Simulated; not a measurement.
What PBE and CCSD(T) cost for MgSiH3O

MgSiH3O (SMILES [OH][Mg][SiH2-]) has 6 atoms, and is taken here with a charge of −1 and with spin multiplicity 1. A run at the CCSD(T)/def2-TZVPPD level (174 basis functions) took 37 s, on 2 threads of an Intel Xeon Platinum 8259CL (Cascade Lake). Every run below took under five minutes.

Neighbour distances: Mg–Si 2.56 Å, Mg–O 1.86 Å, Si–H 1.55 Å, O–H 0.95 Å. Single points, computed with an electronic-structure code. Settings: def2-TZVPPD (174 functions). Each one ran with 2 threads of an Intel Xeon Platinum 8259CL (Cascade Lake).

Method     Energy (hartree)  Correlation energy (hartree)  HOMO–LUMO gap (eV)  Wall time  Notes
PBE-D4     −566.34720        –                             –                   2.0 s
r²SCAN-D4  −566.60215        –                             –                   2.9 s
B3LYP-D4   −566.75015        –                             –                   2.6 s
PBE0-D4    −566.38655        –                             3.28                2.3 s
ωB97M-V    −566.63070        –                             –                   8.5 s
CCSD(T)    −565.86025        −0.65063                      –                   37 s       7 frozen orbitals

At the same numerical settings on the same kind of machine, r²SCAN-D4 took about 1.4 times as long as PBE-D4, ωB97M-V about 4.2 times and CCSD(T) about 18 times.

Neighbour distances at the start: Mg–Si 2.58 Å, Mg–O 1.90 Å, Si–H 1.57 Å, O–H 0.97 Å. Geometry optimisations, run with an electronic-structure code. Settings: def2-TZVPD (145 functions).

Method   Energy (hartree)  Correlation energy (hartree)  Wall time  Hardware
PBE0-D4  −566.38491        –                             46 s       1 thread, Arm Neoverse V1
MP2      −565.79850        −0.59025                      2.4 min    1 thread, Arm Neoverse N1

No cost ratio is given, since the runs differ in hardware.

The CCSD(T)/def2-TZVPPD run was launched with:
    dft run in.yaml --threads 2 --pin off --events-out ev --progress --plain --max-ram 4352MiB

Times are wall-clock times, each measured once on a host shared with other jobs, which makes it rough. The program was a development build of December 2026, and later builds may differ in speed. Unless noted, its times include a search for a lower state from other starts. Results belong to these settings; their convergence is not shown here.
